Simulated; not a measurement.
How long does CCSD(T) take for GeNH4O?

GeNH4O (SMILES [NH2][GeH2][O]) has 7 atoms, and is taken here as neutral and with spin multiplicity 2. A run at the CCSD(T)/def2-TZVPP level (166 basis functions) needed 3.2 min, on 4 threads of an Arm Neoverse V1. Every run below took under five minutes.

Neighbour distances: Ge–O 1.79 Å, Ge–N 1.82 Å, Ge–H 1.53 to 1.54 Å, N–H 1.01 Å. Single points, computed with an electronic-structure code. Settings: unrestricted. Each run used 4 threads of an Arm Neoverse V1.

Method        Basis                       Energy (hartree)  Correlation energy (hartree)  Dipole (D)  Wall time  Notes
LDA           def2-TZVPP (166 functions)  −2205.20623       –                             –           2.4 s
revPBE-D4     def2-TZVPP (166 functions)  −2209.19707       –                             –           4.8 s
B97M-V        def2-TZVPP (166 functions)  −2208.96994       –                             –           26 s
r²SCAN-D4     def2-TZVPP (166 functions)  −2209.31472       –                             3.06        15 s       also forces
CAM-B3LYP-D4  def2-TZVPP (166 functions)  −2209.46616       –                             –           9.5 s
HSE06-D4      def2-TZVPP (166 functions)  −2208.97774       –                             –           9.0 s
PBE0-D4       def2-TZVPP (166 functions)  −2208.98384       –                             –           9.0 s
PBE-QIDH      def2-TZVPP (166 functions)  −2208.63526       –                             –           11 s       11 frozen orbitals
MP2           def2-QZVPP (323 functions)  −2208.05302       −0.95553                      –           56 s       11 frozen orbitals
RPA@PBE       def2-TZVPP (166 functions)  −2208.06405       −1.08377                      –           9.0 s      11 frozen orbitals
CCSD(T)       def2-TZVPP (166 functions)  −2207.75789       −0.70925                      –           3.2 min    11 frozen orbitals

No ratio to LDA/def2-TZVPP is drawn for the higher levels, because of different settings or searches for a lower state.

The CCSD(T)/def2-TZVPP run was launched with:
    dft run in.yaml --threads 4 --pin off --events-out ev --progress --plain --max-ram 10444MiB

Times are wall-clock times, each measured once on a shared host, where other jobs can slow it. The program was a development build of December 2026, and later builds may differ in speed. Unless noted, its times include a search for a lower state from other starts. Results belong to these settings; their convergence is not shown here.
